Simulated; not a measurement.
# The cost of calculations on HfH4SeO3

HfH4SeO3 has 9 atoms, and is taken here as neutral and with spin multiplicity 3, which need not be its ground state. A run at the CCSD(T)/def2-SVP level (126 basis functions) finished in 4.4 min, on 2 threads of an Arm Neoverse V2.

Neighbour distances: Hf–Se 2.79 Å, Hf–O 1.93 Å, Hf–H 1.98 Å, O–H 0.95 Å. Single points, run with an electronic-structure code. Settings: unrestricted; core potential. Each one ran with 2 threads of an Arm Neoverse V2.

| Method | Basis | Energy (hartree) | Correlation energy (hartree) | Wall time | Notes |
| --- | --- | --- | --- | --- | --- |
| MP2 | def2-TZVPP (253 functions) | −2675.82229 | −1.29717 | 49 s | 12 frozen orbitals |
| CCSD(T) | def2-SVP (126 functions) | −2674.97313 | −1.05280 | 4.4 min | 12 frozen orbitals |

No cost ratio is given, since the runs differ in settings.

The CCSD(T)/def2-SVP run was launched with `dft run input.yaml --threads 2 --pin off --max-ram 6090MiB --events-out events.jsonl --progress --plain --runs-dir runs`.

Times are wall-clock times, each measured once on a host shared with other jobs, which makes it rough. The times of the program are those of a development build of December 2026. Unless noted, its times include a search for a lower state from other starts. Results belong to these settings; their convergence is not shown here.
